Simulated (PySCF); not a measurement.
# C3H9AlO3: results and run times by method

C3H9AlO3 (SMILES C[O+]([AlH3-])COC=O) has 16 atoms, and is taken here as neutral and with spin multiplicity 1. An NMR calculation at the PBE0/pcSseg-1 level (171 basis functions) finished in 42 s in PySCF, on 1 thread of an AMD EPYC 7R43 (Zen 3). Every run below took under a minute.

Neighbour distances: Al–O 2.02 Å, C–O 1.19 to 1.43 Å, Al–H 1.60 Å, C–H 1.10 to 1.11 Å. NMR calculations, computed with PySCF 2.14.0 (with in-house routines). Settings: pcSseg-1 (171 functions); density fitting. Hardware for each run: 1 thread of an AMD EPYC 7R43 (Zen 3).
- CAM-B3LYP: 41 s; mean C shielding 75.0 ppm, mean H shielding 26.54 ppm, HOMO–LUMO gap 9.29 eV
- PBE0 (also field gradients and fields on a grid): 42 s; mean C shielding 78.5 ppm, mean H shielding 26.44 ppm, HOMO–LUMO gap 6.67 eV

No ratio is drawn from the two times, since the runs differ in settings.

Each time is the wall time of a single run on a host shared with other jobs, which makes it rough. The results hold for the settings shown, and need not be converged.
